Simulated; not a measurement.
# The cost of calculations on CHBrKN

CHBrKN has 5 atoms, and is taken here as neutral and with spin multiplicity 1. A run at the CCSD(T)/def2-SVP level (89 basis functions) took 10 s, on 1 thread of an Intel Xeon at 2.7 GHz. Every run below took under a minute.

Neighbour distances: K–Br 2.86 Å, K–C 2.82 Å, C–N 1.15 Å, N–H 1.00 Å. Single points, computed with an electronic-structure code. Settings: def2-SVP (89 functions). Hardware for each run: 1 thread of an Intel Xeon at 2.7 GHz.

| Method | Energy (hartree) | Correlation energy (hartree) | Wall time | Notes |
| --- | --- | --- | --- | --- |
| PBE | −3266.38810 | – | 2.4 s |  |
| B97M-V | −3266.49262 | – | 15 s |  |
| HF | −3264.06344 | – | 1.9 s |  |
| B3LYP-D3(BJ) | −3267.16219 | – | 4.5 s |  |
| HSE06-D4 | −3266.52674 | – | 5.1 s |  |
| PBE0-D4 | −3266.53530 | – | 4.5 s |  |
| B2PLYP | −3266.44029 | – | 7.5 s | 16 frozen orbitals |
| MP2 | −3264.62179 | −0.55834 | 2.7 s | 16 frozen orbitals |
| RPA@PBE | −3264.87019 | −0.83268 | 7.5 s | 16 frozen orbitals |
| CCSD(T) | −3264.65478 | −0.59134 | 10 s | 16 frozen orbitals |

At the same numerical settings on the same kind of machine, B2PLYP took about 3.1 times as long as PBE, MP2 about 1.1 times and RPA@PBE about 3.2 times. No ratio to PBE is drawn for CCSD(T), since the runs differ in settings. MP2 gives 94 % of the correlation energy of CCSD(T).

The CCSD(T) run was launched with `dft run input.yaml --threads 1 --pin off --max-ram 2610MiB --events-out events.jsonl --progress --plain --runs-dir runs`.

Each time is the wall time of a single run on a host shared with other jobs, which makes it rough. The times of the program are those of a development build of December 2026. Unless noted, its times include a search for a lower state from other starts. Results belong to these settings; their convergence is not shown here.
